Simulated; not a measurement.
# The cost of calculations on Ba8Zr8O23F

The system is a supercell of composition Ba8Zr8O23F. A run at the HSE06 level (40 atoms, 1×1×1 shifted k mesh) needed 82 s, on one NVIDIA H100 GPU and 2 threads of an AMD EPYC 7R13 (Zen 3). Every run below took under five minutes.

Cell: 40 atoms, edges of 8.362 Å, angles of 90°, 14.62 Å³ per atom. Single point with forces, populations, fields on a grid and analysis of states, run with an electronic-structure code. Settings: plane waves to 420 eV with PAW; a 1×1×1 shifted k mesh; spin-polarised; symmetry off. HSE06 took 82 s on one NVIDIA H100 GPU and 2 threads of an AMD EPYC 7R13 (Zen 3). Result: gap 0.49 eV, largest force 0.186 eV/Å, net moment 1.00 μB.

At one k point in this cell, the results of HSE06 may be off.

Starting cell: 40 atoms, edges of 8.362 Å, angles of 90°, 14.62 Å³ per atom. Its atoms' positions may differ from those above. Relaxation of the atoms, run with an electronic-structure code. Further output: populations. Settings: plane waves to 420 eV with PAW; a 1×1×1 shifted k mesh; spin-polarised; symmetry off. PBEsol took 2.3 min on one NVIDIA H100 GPU and 2 threads of an AMD EPYC 7R13 (Zen 3). Result: gap 0.07 eV, net moment 1.00 μB.

The HSE06 run was launched with `dft run in.yaml --threads 2 --pin off --max-ram 30400MiB --runs-dir r --events-out ev --progress --plain --backend cuda --devices 0, --max-vram 18GiB`.

Times are wall-clock times, each measured once on a shared host, where other jobs can slow it. Other jobs may have used the GPU too. The times of the program are those of a development build of December 2026. With spin, its times can include a search for a lower state. Gaps lie between the cell's highest filled and lowest empty level on the k mesh. The 1×1×1 mesh is coarse, and a denser one would cost more. Results belong to these settings; their convergence is not shown here.
